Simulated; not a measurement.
# Timings for C4H7NOS2: HF and r²SCAN

C4H7NOS2 (SMILES N=CC1OCSCS1) has 15 atoms, and is taken here as neutral and with spin multiplicity 1. A run at the r²SCAN-D4/def2-SVP level (155 basis functions) finished in 2.3 s, on 4 threads of an Arm Neoverse V1.

Neighbour distances include: C–S 1.82 to 1.86 Å, C–O 1.39 Å, C–N 1.25 Å, C–C 1.51 Å. Single points, run with an electronic-structure code. Each one ran with 4 threads of an Arm Neoverse V1.

| Method | Basis | Energy (hartree) | Wall time | Notes |
| --- | --- | --- | --- | --- |
| r²SCAN-D4 | def2-SVP (155 functions) | −1082.27998 | 2.3 s | no search from other starts |
| HF | STO-3G (55 functions) | −1067.60751 | 0.24 s |  |

No ratio is drawn from the two times, since the runs differ in settings.

The r²SCAN-D4/def2-SVP run was launched with `dft run input.yaml --threads 4 --pin off --max-ram 7830MiB --events-out events.jsonl --progress --plain --runs-dir runs`.

Each time is the wall time of a single run on a host shared with other jobs, which makes it rough. The program was a development build of December 2026, and later builds may differ in speed. Unless noted, its times include a search for a lower state from other starts. The results hold for the settings shown, and need not be converged.
